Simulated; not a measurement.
What PBE and r²SCAN cost for K4Cl3

The system is a crystal of composition K4Cl3. A run at the r²SCAN level (7 atoms, 6×6×8 k mesh) finished in 3.6 min, on 1 thread of an Intel Xeon 6975P-C (Granite Rapids). Every run below took under five minutes.

Cell: 7 atoms, space group P-6m2, edges of 9.442, 9.442 and 4.392 Å, angles of 90°, 90° and 120°, 48.45 Å³ per atom. Single points with forces, stress, bands on a path, DOS, Bader charges, populations and fields on a grid, computed with an electronic-structure code. Settings: a 6×6×8 k mesh; no spin polarisation. Each one ran with 1 thread of an Intel Xeon 6975P-C (Granite Rapids).

Method  Basis        Gap (eV)  Pressure (GPa)  Largest force (eV/Å)  Wall time
LDA     PAW, 420 eV  none      −1.2            0.156                 2.2 min
PBE     PAW, 420 eV  none      0.0             0.009                 2.2 min
r²SCAN  PAW, 500 eV  none      −0.2            0.035                 3.6 min

No ratio to PBE is drawn for r²SCAN, since the runs differ in settings.

The r²SCAN run was launched with:
    dft run input.yaml --threads 1 --pin off --max-ram 2560MiB --backend cpu --events-out ev --progress --plain --runs-dir out

Times are wall-clock times, each measured once on a host shared with other jobs, which makes it rough. The program was a development build of December 2026, and later builds may differ in speed. Results belong to these settings; their convergence is not shown here.
